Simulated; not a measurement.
# How long does HSE06 take for KSi32C32?

The system is a supercell of composition KSi32C32 with a charge of +1 per cell. A run at the HSE06 level (65 atoms, 1×1×1 shifted k mesh) finished in 16 s, on one NVIDIA H100 GPU and 4 threads of an AMD EPYC 7R13 (Zen 3). Every run below took under a minute.

Cell: 65 atoms, edges of 8.714 Å, angles of 90°, 10.18 Å³ per atom. Single point with forces, populations, fields on a grid and analysis of states, run with an electronic-structure code. Settings: plane waves to 420 eV with PAW; a 1×1×1 shifted k mesh; no spin polarisation; symmetry off. HSE06 took 16 s on one NVIDIA H100 GPU and 4 threads of an AMD EPYC 7R13 (Zen 3). Result: largest force 0.114 eV/Å.

At one k point in this cell, the results of HSE06 may be off.

Starting cell: 65 atoms, edges of 8.714 Å, angles of 90°, 10.18 Å³ per atom. Its atoms' positions may differ from those above. Relaxation of the atoms, run with an electronic-structure code. Further output: populations. Settings: plane waves to 420 eV with PAW; a 1×1×1 shifted k mesh; no spin polarisation; symmetry off. PBEsol took 4.5 s on one NVIDIA H100 GPU and 4 threads of an AMD EPYC 7R13 (Zen 3). Result: gap 2.26 eV.

The HSE06 run was launched with `dft run in.yaml --threads 4 --pin off --max-ram 42750MiB --runs-dir r --events-out ev --progress --plain --backend cuda --devices 0, --max-vram 37GiB`.

Times are wall-clock times, each measured once on a shared host, where other jobs can slow it. Other jobs may have used the GPU too. The times of the program are those of a development build of December 2026. Gaps lie between the cell's highest filled and lowest empty level on the k mesh. The 1×1×1 mesh is coarse, and a denser one would cost more. The results hold for the settings shown, and need not be converged.
